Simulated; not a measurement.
What HF and r²SCAN cost for CH2ClGeSi

CH2ClGeSi (SMILES Cl[Si]1=[Ge][CH2]1) has 6 atoms, and is taken here as neutral and with spin multiplicity 2. A run at the r²SCAN-D4/def2-SVP level (92 basis functions) finished in 2.9 s, on 2 threads of an Intel Xeon at 2.7 GHz.

Neighbour distances include: Ge–Si 2.31 Å, Ge–C 2.10 Å, Si–Cl 2.05 Å, Si–C 1.89 Å. Single points, computed with an electronic-structure code. Settings: unrestricted. Hardware for each run: 2 threads of an Intel Xeon at 2.7 GHz.

Method     Basis                    Energy (hartree)  Wall time  Notes
r²SCAN-D4  def2-SVP (92 functions)  −2865.35908       2.9 s      no search from other starts
HF         STO-3G (43 functions)    −2830.42108       1.8 s

No ratio is drawn from the two times, since the runs differ in settings.

The r²SCAN-D4/def2-SVP run was launched with:
    dft run input.yaml --threads 2 --pin off --max-ram 4350MiB --events-out events.jsonl --progress --plain --runs-dir runs

Times are wall-clock times, each measured once on a shared host, where other jobs can slow it. The program was a development build of December 2026, and later builds may differ in speed. Unless noted, its times include a search for a lower state from other starts. The results hold for the settings shown, and need not be converged.
